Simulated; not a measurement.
What PBE and CCSD(T) cost for CH4AlBrCl2

CH4AlBrCl2 has 9 atoms, and is taken here as neutral and with spin multiplicity 1. A run at the CCSD(T)/def2-TZVPP level (261 basis functions) needed 2.7 min, on 8 threads of an Arm Neoverse V1. Every run below took under five minutes.

Neighbour distances include: Al–Br 2.30 Å, Al–Cl 2.10 to 2.60 Å, Al–C 1.93 Å, Cl–H 1.29 Å. The geometry need not be a minimum. Single points, computed with an electronic-structure code. Each one ran with 8 threads of an Arm Neoverse V1.

Method     Basis                       Energy (hartree)  Correlation energy (hartree)  HOMO–LUMO gap (eV)  Wall time  Notes
BLYP-D4    def2-TZVPP (261 functions)  −3777.72518       –                             –                   1.7 s
PBE-D4     def2-TZVPP (261 functions)  −3776.76332       –                             –                   2.2 s
B97M-V     def2-TZVPP (261 functions)  −3776.96085       –                             –                   10 s
r²SCAN-D4  def2-TZVPP (261 functions)  −3777.59514       –                             –                   4.7 s
HF         STO-3G (54 functions)       −3732.75535       –                             –                   0.15 s
B3LYP-D4   def2-TZVPP (261 functions)  −3777.81443       –                             –                   2.5 s
PBE0-D4    def2-TZVPP (261 functions)  −3776.96035       –                             7.65                3.0 s
ωB97M-V    def2-TZVPP (261 functions)  −3777.48850       –                             –                   7.0 s
PBE-QIDH   def2-TZVPP (261 functions)  −3776.38863       –                             –                   4.6 s      25 frozen orbitals
MP2        def2-QZVPP (476 functions)  −3775.13509       −1.30263                      –                   24 s       25 frozen orbitals
RPA@PBE    def2-TZVPP (261 functions)  −3775.18702       −1.49869                      –                   3.6 s      25 frozen orbitals
CCSD(T)    def2-TZVPP (261 functions)  −3774.76806       −1.01925                      –                   2.7 min    25 frozen orbitals

On like hardware and at like settings, PBE-QIDH/def2-TZVPP took about 2.1 times as long as PBE-D4/def2-TZVPP, RPA@PBE/def2-TZVPP about 1.6 times and CCSD(T)/def2-TZVPP about 75 times. No ratio to PBE-D4/def2-TZVPP is drawn for MP2/def2-QZVPP, since the runs differ in settings.

The CCSD(T)/def2-TZVPP run was launched with:
    dft run in.yaml --threads 8 --pin off --events-out ev --progress --plain --max-ram 19148MiB

Times are wall-clock times, each measured once on a shared host, where other jobs can slow it. The times of the program are those of a development build of December 2026. Unless noted, its times include a search for a lower state from other starts. Results belong to these settings; their convergence is not shown here.
